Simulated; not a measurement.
What PBE and r²SCAN cost for Ga3P

The system is a crystal of composition Ga3P. A run at the r²SCAN level (16 atoms, 6×4×6 k mesh) took 95 s, on 1 thread of an Intel Xeon 6975P-C (Granite Rapids).

Starting cell: 16 atoms, space group Pnma, edges of 6.978, 7.490 and 5.773 Å, angles of 90°, 18.86 Å³ per atom. Relaxation of cell and atoms, computed with an electronic-structure code. Settings: plane waves to 420 eV with PAW; a 6×4×6 k mesh; no spin polarisation. PBE took 13 min on 1 thread of an Intel Xeon 6975P-C (Granite Rapids). Result: relaxed volume 19.22 Å³/atom, no gap.

Another cell: 16 atoms, space group Pnma, edges of 6.828, 7.438 and 6.054 Å, angles of 90°, 19.22 Å³ per atom. Single point with forces and stress, run with an electronic-structure code. Settings: plane waves to 500 eV with PAW; a 6×4×6 k mesh; no spin polarisation. r²SCAN took 95 s on 1 thread of an Intel Xeon 6975P-C (Granite Rapids). Result: no gap, pressure −2.5 GPa, largest force 0.133 eV/Å.

The r²SCAN run was launched with:
    dft run input.yaml --threads 1 --pin off --max-ram 2560MiB --backend cpu --events-out ev --progress --plain --runs-dir out

Times are wall-clock times, each measured once on a shared host, where other jobs can slow it. The times of the program are those of a development build of December 2026. Results belong to these settings; their convergence is not shown here.
